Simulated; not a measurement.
# C2H7BZn at 2 levels of theory: results, times and hardware

C2H7BZn (SMILES CB[CH2][ZnH]) has 11 atoms, and is taken here as neutral and with spin multiplicity 3, which need not be its ground state. A run at the PBE0/def2-TZVPD level (225 basis functions) needed 23 s, on 2 threads of an Arm Neoverse V1.

Neighbour distances include: Zn–C 1.99 Å, B–C 1.52 to 1.58 Å, Zn–H 1.55 Å, C–H 1.10 to 1.11 Å. Single point, run with an electronic-structure code. Settings: def2-TZVPD (225 functions); unrestricted. PBE0 took 23 s on 2 threads of an Arm Neoverse V1. Result: energy −1884.13468 hartree.

Another geometry was used too. Neighbour distances include: Zn–C 1.97 Å, B–C 1.52 to 1.58 Å, Zn–H 1.53 Å, C–H 1.10 to 1.11 Å. Single point, run with an electronic-structure code. Settings: def2-SVP (108 functions); unrestricted; no search from other starts. r²SCAN-D4 took 5.1 s on 2 threads of an Arm Neoverse V1. Result: energy −1884.06773 hartree.

The PBE0/def2-TZVPD run was launched with `dft run input.yaml --threads 2 --pin off --max-ram 4350MiB --events-out events.jsonl --progress --plain --runs-dir runs`.

Each time is the wall time of a single run on a host shared with other jobs, which makes it rough. The program was a development build of December 2026, and later builds may differ in speed. Unless noted, its times include a search for a lower state from other starts. Results belong to these settings; their convergence is not shown here.
